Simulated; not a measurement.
# What PBE and CCSD(T) cost for In2H2O4

In2H2O4 has 8 atoms, and is taken here with a charge of +1 and with spin multiplicity 2. A run at the CCSD(T)/def2-SVP level (118 basis functions) needed 2.1 min, on 4 threads of an Intel Xeon at 2.5 GHz, building on an earlier run.

Neighbour distances: In–In 2.93 Å, In–O 1.99 to 2.05 Å, O–H 0.97 Å. Single points, run with an electronic-structure code. Settings: unrestricted; no search from other starts; core potential. Hardware for each run: 4 threads of an Intel Xeon at 2.5 GHz.

| Method | Basis | Energy (hartree) | Correlation energy (hartree) | Wall time | Notes |
| --- | --- | --- | --- | --- | --- |
| PBE-D4 | def2-TZVP (236 functions) | −681.94498 | – | 15 s | started from an earlier run |
| PBE0-D4 | def2-TZVP (236 functions) | −681.90954 | – | 43 s |  |
| ωB97M-V | def2-TZVP (236 functions) | −682.03973 | – | 95 s | started from an earlier run |
| CCSD(T) | def2-SVP (118 functions) | −679.44325 | −0.93913 | 2.1 min | 12 frozen orbitals; started from an earlier run |

No ratio to PBE-D4/def2-TZVP is drawn for PBE0-D4/def2-TZVP, ωB97M-V/def2-TZVP or CCSD(T)/def2-SVP, because of different settings or a start from an earlier run. ⟨S²⟩ of the unrestricted determinant reaches 0.99, against 0.75 for a pure spin state.

The CCSD(T)/def2-SVP run was launched with `dft run in.yaml --threads 4 --pin off --events-out ev --progress --plain --max-ram 4787MiB`.

Each time is the wall time of a single run on a host shared with other jobs, which makes it rough. The times of the program are those of a development build of December 2026. Results belong to these settings; their convergence is not shown here.
